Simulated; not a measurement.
# AlH4SF: results and run times by method

AlH4SF has 7 atoms, and is taken here as neutral and with spin multiplicity 1. A run at the CCSD(T)/def2-TZVPP level (171 basis functions) needed 23 s, on 2 threads of an Arm Neoverse V1.

Neighbour distances: Al–S 2.54 Å, Al–F 1.67 Å, S–H 1.34 Å, Al–H 1.59 Å. Single points, run with an electronic-structure code. Each one ran with 2 threads of an Arm Neoverse V1.

| Method | Basis | Energy (hartree) | Correlation energy (hartree) | HOMO–LUMO gap (eV) | Wall time | Notes |
| --- | --- | --- | --- | --- | --- | --- |
| LDA | def2-TZVPP (171 functions) | −739.90371 | – | – | 0.85 s |  |
| PBE-D4 | def2-TZVPP (171 functions) | −742.59661 | – | – | 1.5 s |  |
| B97M-V | def2-TZVPP (171 functions) | −742.81766 | – | – | 8.0 s |  |
| r²SCAN-D4 | def2-TZVPP (171 functions) | −742.91154 | – | – | 3.4 s |  |
| B3LYP-D4 | def2-TZVPP (171 functions) | −743.06370 | – | – | 2.0 s |  |
| PBE0-D4 | def2-TZVPP (171 functions) | −742.65600 | – | 7.28 | 2.3 s |  |
| ωB97M-V | def2-TZVPP (171 functions) | −742.93216 | – | – | 7.5 s |  |
| B2PLYP | def2-TZVPP (171 functions) | −742.70943 | – | – | 3.6 s | 11 frozen orbitals |
| MP2 | def2-QZVPP (317 functions) | −741.96689 | −0.58372 | – | 9.5 s | 11 frozen orbitals |
| RPA@PBE | def2-TZVPP (171 functions) | −742.22224 | −0.90601 | – | 3.1 s | 11 frozen orbitals |
| CCSD(T) | def2-TZVPP (171 functions) | −741.95033 | −0.59124 | – | 23 s | 11 frozen orbitals |

With matching settings and hardware, B2PLYP/def2-TZVPP took about 2.4 times as long as PBE-D4/def2-TZVPP, RPA@PBE/def2-TZVPP about 2.0 times and CCSD(T)/def2-TZVPP about 15 times. No ratio to PBE-D4/def2-TZVPP is drawn for MP2/def2-QZVPP, since the runs differ in settings.

The CCSD(T)/def2-TZVPP run was launched with `dft run in.yaml --threads 2 --pin off --events-out ev --progress --plain --max-ram 4352MiB`.

Each time is the wall time of a single run on a host shared with other jobs, which makes it rough. The program was a development build of December 2026, and later builds may differ in speed. Unless noted, its times include a search for a lower state from other starts. Results belong to these settings; their convergence is not shown here.
